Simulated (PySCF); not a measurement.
# The cost of calculations on C3H15PSi3

C3H15PSi3 (SMILES CCC[SiH2]P([SiH3])[SiH3]) has 22 atoms, and is taken here as neutral and with spin multiplicity 1. An NMR calculation at the PBE0/pcSseg-1 level (222 basis functions) finished in 45 s in PySCF, on 1 thread of an Arm Neoverse V2. Every run below took under a minute.

Neighbour distances include: Si–P 2.26 to 2.27 Å, Si–C 1.89 Å, C–C 1.52 to 1.53 Å, Si–H 1.49 to 1.50 Å. NMR calculations, run with PySCF 2.14.0 (with in-house routines). Settings: pcSseg-1 (222 functions); density fitting. Hardware for each run: 1 thread of an Arm Neoverse V2.
- B97-2: 42 s; mean C shielding 164.9 ppm, mean H shielding 28.71 ppm, HOMO–LUMO gap 7.04 eV
- PBE0 (continuum solvent, water): 45 s; mean C shielding 166.4 ppm, mean H shielding 28.53 ppm, HOMO–LUMO gap 7.37 eV

No ratio is drawn from the two times, since the runs differ in settings.

Times are wall-clock times, each measured once on a host shared with other jobs, which makes it rough. The results hold for the settings shown, and need not be converged.
